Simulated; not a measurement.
C3H6ClF: results and run times by method

C3H6ClF (SMILES CCC(F)Cl) has 11 atoms, and is taken here as neutral and with spin multiplicity 1. A run at the CCSD(T)/def2-TZVPP level (250 basis functions) took 4.4 min, on 4 threads of an Arm Neoverse N1.

Neighbour distances: C–Cl 1.78 Å, C–F 1.36 Å, C–C 1.51 to 1.52 Å, C–H 1.09 Å. Single points, computed with an electronic-structure code. Each one ran with 4 threads of an Arm Neoverse N1.

Method        Basis                       Energy (hartree)  Correlation energy (hartree)  HOMO–LUMO gap (eV)  Dipole (D)  Wall time  Notes
LDA           def2-TZVPP (250 functions)  −674.84639        –                             6.71                –           1.9 s
BLYP-D4       def2-TZVPP (250 functions)  −678.01810        –                             6.74                –           3.1 s
B97M-V        def2-TZVPP (250 functions)  −677.92877        –                             7.55                –           15 s
r²SCAN-D4     def2-TZVPP (250 functions)  −677.93835        –                             7.46                2.29        7.5 s      also forces
CAM-B3LYP-D4  def2-TZVPP (250 functions)  −678.01139        –                             11.73               –           5.5 s
HSE06-D4      def2-TZVPP (250 functions)  −677.67723        –                             8.52                –           5.0 s
PBE0-D4       def2-TZVPP (250 functions)  −677.69676        –                             9.31                –           4.7 s
B2PLYP        def2-TZVPP (250 functions)  −677.78494        –                             –                   –           8.5 s      9 frozen orbitals
MP2           def2-QZVPP (478 functions)  −677.19825        −1.03656                      –                   –           36 s       9 frozen orbitals
RPA@PBE       def2-TZVPP (250 functions)  −677.63831        −1.55435                      –                   –           8.5 s      9 frozen orbitals
CCSD(T)       def2-TZVPP (250 functions)  −677.18309        −1.04395                      –                   –           4.4 min    9 frozen orbitals

With matching settings and hardware, B2PLYP/def2-TZVPP took about 4.6 times as long as LDA/def2-TZVPP, RPA@PBE/def2-TZVPP about 4.6 times and CCSD(T)/def2-TZVPP about 140 times. No ratio to LDA/def2-TZVPP is drawn for r²SCAN-D4/def2-TZVPP or MP2/def2-QZVPP, since the runs differ in settings.

The CCSD(T)/def2-TZVPP run was launched with:
    dft run in.yaml --threads 4 --pin off --events-out ev --progress --plain --max-ram 10444MiB

Times are wall-clock times, each measured once on a shared host, where other jobs can slow it. The times of the program are those of a development build of December 2026. Unless noted, its times include a search for a lower state from other starts. The results hold for the settings shown, and need not be converged.
